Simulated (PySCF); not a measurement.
# What BP86 and PBE0 cost for C4H2F5O

C4H2F5O (SMILES [O-]C1(C(F)(F)F)CC1(F)F) has 12 atoms, and is taken here with a charge of −1 and with spin multiplicity 1. A TDDFT calculation at the PBE0/def2-SVPD level (234 basis functions) finished in 49 s in PySCF, on 1 thread of an Arm Neoverse V2.

Neighbour distances: C–F 1.35 to 1.37 Å, C–O 1.27 Å, C–C 1.50 to 1.57 Å, C–H 1.08 Å. TDDFT calculations with polarisability, run with PySCF 2.14.0 (with in-house routines). Settings: density fitting.
- BP86 (def2-SVPD, 234 functions; 6 singlets and 5 triplets): 58 s on 1 thread of an Arm Neoverse V1; lowest singlet excitation 3.97 eV, HOMO–LUMO gap 3.95 eV
- B97-2 (Sadlej pVTZ, 258 functions; 6 singlets and 5 triplets; Tamm–Dancoff): 47 s on 1 thread of an Arm Neoverse V1; lowest singlet excitation 3.24 eV, HOMO–LUMO gap 3.85 eV
- PBE0 (def2-SVPD, 234 functions; 6 singlets and 2 triplets; also fields on a grid): 49 s on 1 thread of an Arm Neoverse V2; lowest singlet excitation 4.61 eV, HOMO–LUMO gap 5.54 eV

No ratio to BP86/def2-SVPD is drawn for B97-2 or PBE0/def2-SVPD, since the runs differ in hardware or settings.

Times are wall-clock times, each measured once on a host shared with other jobs, which makes it rough. Results belong to these settings; their convergence is not shown here.
